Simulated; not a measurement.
# Timings for CH2FGe: HF and r²SCAN

CH2FGe has 5 atoms, and is taken here with a charge of +1 and with spin multiplicity 1. A run at the r²SCAN-D4/def2-SVP level (70 basis functions) needed 2.6 s, on 1 thread of an AMD EPYC (Zen 3). Every run below took under ten seconds.

Neighbour distances: Ge–C 1.87 Å, C–F 1.53 Å, F–H 0.97 Å, C–H 1.09 Å. Single points, computed with an electronic-structure code. Each run used 1 thread of an AMD EPYC (Zen 3).
- r²SCAN-D4 (def2-SVP, 70 functions; no search from other starts): 2.6 s; energy −2215.25470 hartree
- HF (STO-3G, 30 functions): 0.54 s; energy −2187.99121 hartree

No cost ratio is given, since the runs differ in settings.

The r²SCAN-D4/def2-SVP run was launched with `dft run input.yaml --threads 1 --pin off --max-ram 2610MiB --events-out events.jsonl --progress --plain --runs-dir runs`.

Each time is the wall time of a single run on a shared host, where other jobs can slow it. The times of the program are those of a development build of December 2026. Unless noted, its times include a search for a lower state from other starts. The results hold for the settings shown, and need not be converged.
